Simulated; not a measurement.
Timings for LiSiH3Cl: PBE and PBE0

LiSiH3Cl has 6 atoms, and is taken here with a charge of +1 and with spin multiplicity 1. A run at the PBE0-D4/def2-SVPD level (87 basis functions) finished in 4.9 s, on 1 thread of an Arm Neoverse N1. Every run below took under ten seconds.

Neighbour distances: Si–Cl 2.18 Å, Li–Cl 2.20 Å, Li–Si 2.43 Å, Si–H 1.48 Å. Single point with forces, run with an electronic-structure code. Settings: def2-SVPD (87 functions). PBE0-D4 took 4.9 s on 1 thread of an Arm Neoverse N1. Result: energy −758.30201 hartree.

Another geometry was used too. Neighbour distances: Si–Cl 2.20 Å, Li–Cl 2.20 Å, Li–Si 2.43 Å, Si–H 1.49 Å. Single point with forces, computed with an electronic-structure code. Settings: def2-SVPD (87 functions). PBE-D4 took 2.5 s on 1 thread of an Arm Neoverse V1. Result: energy −758.22529 hartree.

The PBE0-D4 run was launched with:
    dft run input.yaml --threads 1 --pin off --max-ram 2560MiB --backend cpu --events-out ev --progress --plain --runs-dir out

Each time is the wall time of a single run on a shared host, where other jobs can slow it. The program was a development build of December 2026, and later builds may differ in speed. Unless noted, its times include a search for a lower state from other starts. Results belong to these settings; their convergence is not shown here.
